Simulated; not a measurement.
# What r²SCAN and HSE06 cost for Ba7MoSn8O24

The system is a supercell of composition Ba7MoSn8O24 with a charge of −1 per cell. A run at the HSE06 level (40 atoms, 1×1×1 shifted k mesh) took 1.9 min, on 8 threads of an Intel Xeon 6975P-C (Granite Rapids). Every run below took under five minutes.

Cell: 40 atoms, edges of 8.244 Å, angles of 90°, 14.01 Å³ per atom. Single points with forces, populations and analysis of states, computed with an electronic-structure code. Settings: a 1×1×1 shifted k mesh; spin-polarised; symmetry off. Each run used 8 threads of an Intel Xeon 6975P-C (Granite Rapids).

| Method | Basis | Gap (eV) | Largest force (eV/Å) | Net moment (μB) | Wall time |
| --- | --- | --- | --- | --- | --- |
| r²SCAN | PAW, 500 eV | 0.88 | 0.475 | 3.00 | 22 s |
| HSE06 | PAW, 420 eV | 1.45 | 0.231 | 3.00 | 1.9 min |

No ratio is drawn from the two times, since the runs differ in settings. At one k point in this cell, the results of HSE06 may be off.

The HSE06 run was launched with `dft run in.yaml --threads 8 --pin off --max-ram 15200MiB --runs-dir r --events-out ev --progress --plain`.

Each time is the wall time of a single run on a host shared with other jobs, which makes it rough. The program was a development build of December 2026, and later builds may differ in speed. With spin, its times can include a search for a lower state. Gaps lie between the cell's highest filled and lowest empty level on the k mesh. The 1×1×1 mesh is coarse, and a denser one would cost more. The results hold for the settings shown, and need not be converged.
